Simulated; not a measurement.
# What PBE and HSE06 cost for ScHf31HO64

The system is a supercell of composition ScHf31HO64 with a charge of −1 per cell. A run at the HSE06 level (97 atoms, 1×1×1 k mesh) took 72 s, on one NVIDIA H100 GPU and 4 threads of an AMD EPYC 7R13 (Zen 3), building on an earlier run.

Cell: 97 atoms, edges of 10.323, 10.425 and 10.705 Å, angles of 90°, 99.7° and 90°, 11.71 Å³ per atom. Single points with forces, run with an electronic-structure code. Settings: spin-polarised; total moment held. Each run used one NVIDIA H100 GPU and 4 threads of an AMD EPYC 7R13 (Zen 3).
- PBE (plane waves to 420 eV with PAW (an earlier set); 2×2×2 shifted mesh; started from an earlier run; also populations, field gradients and analysis of states): 37 s; no gap, largest force 0.119 eV/Å, net moment 1.00 μB
- r²SCAN (plane waves to 500 eV with PAW (an earlier set); 1×1×1 mesh): 5.9 s; gap 0.08 eV, largest force 0.439 eV/Å, net moment 1.00 μB
- HSE06 (plane waves to 420 eV with PAW (an earlier set); 1×1×1 mesh; started from an earlier run; also populations, field gradients and analysis of states): 72 s; gap 0.29 eV, largest force 0.575 eV/Å, net moment 1.00 μB

No ratio to PBE is drawn for r²SCAN or HSE06, since the runs differ in settings. At one k point in this cell, the results of HSE06 may be off.

Each time is the wall time of a single run on a host shared with other jobs, which makes it rough. Other jobs may have used the GPU too. The program was a development build of December 2026, and later builds may differ in speed. With spin, its times can include a search for a lower state. Gaps lie between the cell's highest filled and lowest empty level on the k mesh. The results hold for the settings shown, and need not be converged.
